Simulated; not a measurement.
# NaZr32O64: results and run times by method

The system is a supercell of composition NaZr32O64 with a charge of +1 per cell. A run at the HSE06 level (97 atoms, 1×1×1 shifted k mesh) took 33 s, on one NVIDIA GB200 GPU and 8 threads of an Arm Neoverse V2.

Cell: 97 atoms, edges of 10.256, 10.423 and 10.590 Å, angles of 90°, 99.6° and 90°, 11.51 Å³ per atom. Single point with forces, populations and analysis of states, computed with an electronic-structure code. Settings: plane waves to 420 eV with PAW; a 1×1×1 shifted k mesh; no spin polarisation; symmetry off. HSE06 took 33 s on one NVIDIA GB200 GPU and 8 threads of an Arm Neoverse V2. Result: gap 5.48 eV, largest force 0.237 eV/Å.

Starting cell: 97 atoms, edges of 10.256, 10.423 and 10.590 Å, angles of 90°, 99.6° and 90°, 11.51 Å³ per atom. Its atoms' positions may differ from those above. Relaxation of the atoms, computed with an electronic-structure code. Further output: populations. Settings: plane waves to 420 eV with PAW; a 1×1×1 shifted k mesh; no spin polarisation; symmetry off. PBEsol took 5.4 s on one NVIDIA GB200 GPU and 8 threads of an Arm Neoverse V2. Result: gap 3.84 eV.

The HSE06 run was launched with `dft run in.yaml --threads 8 --pin off --max-ram 118750MiB --runs-dir r --events-out ev --progress --plain --backend cuda --devices 0, --max-vram 170GiB`.

Each time is the wall time of a single run on a host shared with other jobs, which makes it rough. Other jobs may have used the GPU too. The program was a development build of December 2026, and later builds may differ in speed. Gaps lie between the cell's highest filled and lowest empty level on the k mesh. Results belong to these settings; their convergence is not shown here.
